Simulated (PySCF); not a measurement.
# Timings for C7H12BN: CAM-B3LYP and PBE0

C7H12BN (SMILES C#CB(N)C1CCCC1) has 21 atoms, and is taken here as neutral and with spin multiplicity 1. An NMR calculation at the PBE0/pcSseg-1 level (213 basis functions) took 75 s in PySCF, on 1 thread of an Arm Neoverse N1. Every run below took under five minutes.

Neighbour distances include: C–C 1.22 to 1.55 Å, B–N 1.40 Å, B–C 1.55 to 1.58 Å, N–H 1.01 Å. NMR calculations, run with PySCF 2.14.0 (with in-house routines). Settings: pcSseg-1 (213 functions); density fitting. Hardware for each run: 1 thread of an Arm Neoverse N1.

| Method | Mean C shielding (ppm) | Mean H shielding (ppm) | HOMO–LUMO gap (eV) | Wall time | Notes |
| --- | --- | --- | --- | --- | --- |
| CAM-B3LYP | 131.9 | 29.42 | 9.81 | 97 s |  |
| PBE0 | 133.8 | 29.31 | 7.30 | 75 s | also field gradients |

No ratio is drawn from the two times, since the runs differ in settings.

Times are wall-clock times, each measured once on a shared host, where other jobs can slow it. Results belong to these settings; their convergence is not shown here.
